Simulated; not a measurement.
# CCl2Sn at 3 levels of theory: results, times and hardware

CCl2Sn (SMILES Cl[C](Cl)=[Sn]) has 4 atoms, and is taken here as neutral and with spin multiplicity 1. A run at the CCSD(T)/def2-TZVPP level (165 basis functions) took 1.7 min, on 2 threads of an Intel Xeon at 2.5 GHz (Skylake/Cascade Lake). Every run below took under five minutes.

Neighbour distances: Sn–C 2.09 Å, C–Cl 1.77 Å. Single points, run with an electronic-structure code. Settings: core potential. Each one ran with 2 threads of an Intel Xeon at 2.5 GHz (Skylake/Cascade Lake).

| Method | Basis | Energy (hartree) | Correlation energy (hartree) | HOMO–LUMO gap (eV) | Dipole (D) | Wall time | Notes |
| --- | --- | --- | --- | --- | --- | --- | --- |
| PBE0 | def2-TZVPD (185 functions) | −1172.44659 | – | 2.30 | 3.14 | 11 s | also forces |
| CCSD(T) | def2-TZVPP (165 functions) | −1171.08527 | −0.91114 | – | – | 1.7 min | 15 frozen orbitals |

No cost ratio is given, since the runs differ in settings.

Another geometry was used too. Neighbour distances: Sn–C 2.07 Å, C–Cl 1.73 Å. Single point, run with an electronic-structure code. Settings: def2-SVP (76 functions); no search from other starts; core potential. r²SCAN-D4 took 6.1 s on 2 threads of an Intel Xeon at 2.5 GHz (Skylake/Cascade Lake). Result: energy −1172.42015 hartree.

The CCSD(T)/def2-TZVPP run was launched with `dft run input.yaml --threads 2 --pin off --max-ram 4350MiB --events-out events.jsonl --progress --plain --runs-dir runs`.

Each time is the wall time of a single run on a shared host, where other jobs can slow it. The times of the program are those of a development build of December 2026. Unless noted, its times include a search for a lower state from other starts. Results belong to these settings; their convergence is not shown here.
